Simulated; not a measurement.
# SnSiNH3: results and run times by method

SnSiNH3 (SMILES N=[Si]=[SnH2]) has 6 atoms, and is taken here as neutral and with spin multiplicity 1. A run at the r²SCAN-D4/def2-SVP level (73 basis functions) finished in 1.2 s, on 2 threads of an Arm Neoverse V1.

Neighbour distances: Sn–Si 2.57 Å, Si–N 1.58 Å, Sn–H 1.84 to 1.85 Å, N–H 1.00 Å. Single points, computed with an electronic-structure code. Hardware for each run: 2 threads of an Arm Neoverse V1.
- r²SCAN-D4 (def2-SVP, 73 functions; no search from other starts; core potential): 1.2 s; energy −560.17165 hartree
- HF (STO-3G, 44 functions): 0.30 s; energy −6304.23026 hartree

No cost ratio is given, since the runs differ in settings.

The r²SCAN-D4/def2-SVP run was launched with `dft run input.yaml --threads 2 --pin off --max-ram 4350MiB --events-out events.jsonl --progress --plain --runs-dir runs`.

Each time is the wall time of a single run on a host shared with other jobs, which makes it rough. The times of the program are those of a development build of December 2026. Unless noted, its times include a search for a lower state from other starts. Results belong to these settings; their convergence is not shown here.
